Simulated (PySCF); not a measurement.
C3H2NO at 6 levels of theory: results, times and hardware

C3H2NO (SMILES [c]1ncco1) has 7 atoms, and is taken here as neutral and with spin multiplicity 2. A run at the HSE06/def2-TZVP level (167 basis functions) finished in 15 s in PySCF, on 1 thread of an Arm Neoverse V2. Every run below took under a minute.

Neighbour distances: C–O 1.32 to 1.37 Å, C–N 1.27 to 1.39 Å, C–C 1.36 Å, C–H 1.09 Å. Single points, computed with PySCF 2.14.0 (with in-house routines). Settings: def2-TZVP (167 functions); unrestricted; density fitting. Hardware for each run: 1 thread of an Arm Neoverse V2.

Method         Energy (hartree)  Dipole (D)  Wall time
BLYP-D3(BJ)    −245.42163        2.23        11 s
PBE-D3(BJ)     −245.19759        2.21        11 s
r²SCAN-D3(BJ)  −245.34463        2.19        28 s
HSE06          −245.21514        2.22        15 s
PBE0-D3(BJ)    −245.19771        2.22        8.4 s
ωB97X-D3(BJ)   −245.53949        2.26        10 s

With matching settings and hardware, PBE0-D3(BJ) took about 0.79 times as long as PBE-D3(BJ). A ratio under one can come from fewer iterations or a quieter host. No ratio to PBE-D3(BJ) is drawn for r²SCAN-D3(BJ), since the runs differ in settings.

Each time is the wall time of a single run on a shared host, where other jobs can slow it. The results hold for the settings shown, and need not be converged.
